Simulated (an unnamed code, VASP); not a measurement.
# The cost of calculations on HfSi2N4

The system is a crystal of composition HfSi2N4. A relaxation of cell and atoms at the r²SCAN+rVV10 level (7 atoms, 6×6×6 k mesh) finished in 28 min in VASP, with 1 MPI rank on an Intel Xeon.

Starting cell: 7 atoms, space group I422, edges of 4.586 Å, angles of 105.3°, 105.3° and 118.2°, 10.42 Å³ per atom. Relaxation of cell and atoms, run with VASP 6.6.1. Settings: plane waves to 660 eV with PAW (Hf_pv, N, Si); a 6×6×6 k mesh; no spin polarisation. r²SCAN+rVV10 took 28 min with 1 MPI rank on an Intel Xeon. Result: relaxed volume 10.43 Å³/atom, gap 1.82 eV.

The time of r²SCAN+rVV10 includes a first relaxation with PBE, which took 4.1 min.

Starting cell: 7 atoms, space group I422, edges of 4.830 Å, angles of 104°, 104° and 121.1°, 12.00 Å³ per atom. Relaxation of cell and atoms, computed with the unnamed code. Settings: plane waves to 420 eV with PAW; a 6×6×6 k mesh; no spin polarisation; PBEsol. Result: relaxed volume 10.42 Å³/atom, gap 1.43 eV.

Each step of the r²SCAN+rVV10 run was launched with `mpirun -np 1 vasp_std > vasp.out`.

Times are wall-clock times, each measured once on a shared host, where other jobs can slow it. The unnamed code was a development build of December 2026. Gaps are read on the k mesh, which can miss the band edges. The results hold for the settings shown, and need not be converged.
